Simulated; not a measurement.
# The cost of calculations on MnSi96C96

The system is a supercell of composition MnSi96C96 with a charge of +1 per cell. A run at the HSE06 level (193 atoms, 1×1×1 shifted k mesh) needed 2.2 min, on one NVIDIA GB300 GPU and 8 threads of an Arm Neoverse V2. Every run below took under five minutes.

Cell: 193 atoms, edges of 12.312, 15.994 and 10.076 Å, angles of 90°, 10.28 Å³ per atom. Single point with forces, populations and analysis of states, computed with an electronic-structure code. Settings: plane waves to 420 eV with PAW; a 1×1×1 shifted k mesh; no spin polarisation; symmetry off. HSE06 took 2.2 min on one NVIDIA GB300 GPU and 8 threads of an Arm Neoverse V2. Result: gap 3.11 eV, largest force 0.436 eV/Å.

Starting cell: 193 atoms, edges of 12.312, 15.994 and 10.076 Å, angles of 90°, 10.28 Å³ per atom. Its atoms' positions may differ from those above. Relaxation of the atoms, computed with an electronic-structure code. Further output: populations. Settings: plane waves to 420 eV with PAW; a 1×1×1 shifted k mesh; no spin polarisation; symmetry off. PBEsol took 18 s on one NVIDIA GB300 GPU and 8 threads of an Arm Neoverse V2. Result: gap 1.38 eV.

The HSE06 run was launched with `dft run in.yaml --threads 8 --pin off --max-ram 118750MiB --runs-dir r --events-out ev --progress --plain --backend cuda --devices 0,`.

Times are wall-clock times, each measured once on a host shared with other jobs, which makes it rough. Other jobs may have used the GPU too. The times of the program are those of a development build of December 2026. Gaps lie between the cell's highest filled and lowest empty level on the k mesh. The results hold for the settings shown, and need not be converged.
